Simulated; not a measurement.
C3H6BBr: results and run times by method

C3H6BBr (SMILES BC1CC1Br) has 11 atoms, and is taken here as neutral and with spin multiplicity 1. A run at the CCSD(T)/def2-SVP level (118 basis functions) took 9.6 s, on 2 threads of an Intel Xeon 6975P-C (Granite Rapids). Every run below took under ten seconds.

Neighbour distances include: C–Br 1.93 Å, C–C 1.47 to 1.56 Å, B–C 1.53 Å, C–H 1.09 to 1.10 Å. Single points, run with an electronic-structure code. Each run used 2 threads of an Intel Xeon 6975P-C (Granite Rapids).

Method   Basis                       Energy (hartree)  Correlation energy (hartree)  Wall time  Notes
MP2      def2-TZVPP (256 functions)  −2715.07328       −0.88027                      5.4 s      13 frozen orbitals
CCSD(T)  def2-SVP (118 functions)    −2714.51907       −0.79566                      9.6 s      13 frozen orbitals

No cost ratio is given, since the runs differ in settings.

Another geometry was used too. Neighbour distances include: C–Br 1.93 Å, C–C 1.48 to 1.53 Å, B–C 1.54 Å, C–H 1.08 to 1.09 Å. Single point, computed with an electronic-structure code. Settings: def2-SVP (118 functions); no search from other starts. r²SCAN-D4 took 1.2 s on 2 threads of an Intel Xeon 6975P-C (Granite Rapids). Result: energy −2716.36092 hartree, HOMO–LUMO gap 4.51 eV.

The CCSD(T)/def2-SVP run was launched with:
    dft run input.yaml --threads 2 --pin off --max-ram 5220MiB --events-out events.jsonl --progress --plain --runs-dir runs

Times are wall-clock times, each measured once on a shared host, where other jobs can slow it. The program was a development build of December 2026, and later builds may differ in speed. Unless noted, its times include a search for a lower state from other starts. The results hold for the settings shown, and need not be converged.
